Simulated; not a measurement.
# How long does PBE0 take for CH4NS?

CH4NS (SMILES NC[S-]) has 7 atoms, and is taken here with a charge of −1 and with spin multiplicity 3, which need not be its ground state. A run at the PBE0/def2-TZVPD level (156 basis functions) took 59 s, on 1 thread of an Arm Neoverse V1.

Neighbour distances: C–S 1.82 Å, C–N 1.47 Å, N–H 1.02 Å, C–H 1.10 Å. Single point, run with an electronic-structure code. Settings: def2-TZVPD (156 functions); unrestricted. PBE0 took 59 s on 1 thread of an Arm Neoverse V1. Result: energy −493.16176 hartree.

Another geometry was used too. Neighbour distances: C–S 1.80 Å, C–N 1.47 Å, N–H 1.02 Å, C–H 1.10 Å. Single point, run with an electronic-structure code. Settings: def2-SVPD (99 functions); unrestricted; no search from other starts. r²SCAN-D4 took 11 s on 1 thread of an Arm Neoverse V1. Result: energy −493.08250 hartree.

The PBE0/def2-TZVPD run was launched with `dft run input.yaml --threads 1 --pin off --max-ram 2610MiB --events-out events.jsonl --progress --plain --runs-dir runs`.

Times are wall-clock times, each measured once on a host shared with other jobs, which makes it rough. The program was a development build of December 2026, and later builds may differ in speed. Unless noted, its times include a search for a lower state from other starts. The results hold for the settings shown, and need not be converged.
